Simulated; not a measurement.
# CH5F3InN: results and run times by method

CH5F3InN (SMILES [NH3+][CH2][In-]([F])([F])[F]) has 11 atoms, and is taken here as neutral and with spin multiplicity 1. A run at the CCSD(T)/def2-SVP level (121 basis functions) took 23 s, on 2 threads of an Intel Xeon Platinum 8488C (Sapphire Rapids).

Neighbour distances include: In–F 1.94 to 2.05 Å, In–C 2.20 Å, C–N 1.49 Å, N–H 1.02 to 1.06 Å. Single points, computed with an electronic-structure code. Settings: core potential. Each one ran with 2 threads of an Intel Xeon Platinum 8488C (Sapphire Rapids).

| Method | Basis | Energy (hartree) | Correlation energy (hartree) | Wall time | Notes |
| --- | --- | --- | --- | --- | --- |
| MP2 | def2-TZVPP (275 functions) | −584.45997 | −1.45896 | 8.4 s | 9 frozen orbitals |
| CCSD(T) | def2-SVP (121 functions) | −583.54049 | −1.04020 | 23 s | 9 frozen orbitals |

No ratio is drawn from the two times, since the runs differ in settings.

Another geometry was used too. Neighbour distances include: In–F 1.99 to 2.11 Å, In–C 2.27 Å, C–N 1.47 Å, N–H 1.02 to 1.04 Å. Single point, computed with an electronic-structure code. Settings: def2-SVP (121 functions); no search from other starts; core potential. r²SCAN-D4 took 1.9 s on 2 threads of an Intel Xeon Platinum 8488C (Sapphire Rapids). Result: energy −585.18092 hartree, HOMO–LUMO gap 4.76 eV.

The CCSD(T)/def2-SVP run was launched with `dft run input.yaml --threads 2 --pin off --max-ram 5220MiB --events-out events.jsonl --progress --plain --runs-dir runs`.

Each time is the wall time of a single run on a shared host, where other jobs can slow it. The program was a development build of December 2026, and later builds may differ in speed. Unless noted, its times include a search for a lower state from other starts. The results hold for the settings shown, and need not be converged.
